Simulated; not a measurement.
# The cost of calculations on Ce3Al4Si6

The system is a crystal of composition Ce3Al4Si6. A run at the r²SCAN level (13 atoms, 9×9×2 k mesh) took 3.8 min, on 1 thread of an Arm Neoverse V1. Every run below took under five minutes.

Cell: 13 atoms, space group P-3m1, edges of 4.162, 4.162 and 17.672 Å, angles of 90°, 90° and 120°, 20.40 Å³ per atom. Single points with forces, stress, populations and field gradients, computed with an electronic-structure code. Settings: a 9×9×2 k mesh; no spin polarisation. Hardware for each run: 1 thread of an Arm Neoverse V1.
- PBE (plane waves to 420 eV with PAW): 43 s; no gap, pressure 0.5 GPa, largest force 0.075 eV/Å
- r²SCAN (plane waves to 500 eV with PAW): 3.8 min; no gap, pressure −0.1 GPa, largest force 0.123 eV/Å

No cost ratio is given, since the runs differ in settings.

The r²SCAN run was launched with `dft run input.yaml --threads 1 --pin off --max-ram 2560MiB --backend cpu --events-out ev --progress --plain --runs-dir out`.

Times are wall-clock times, each measured once on a shared host, where other jobs can slow it. The program was a development build of December 2026, and later builds may differ in speed. The results hold for the settings shown, and need not be converged.
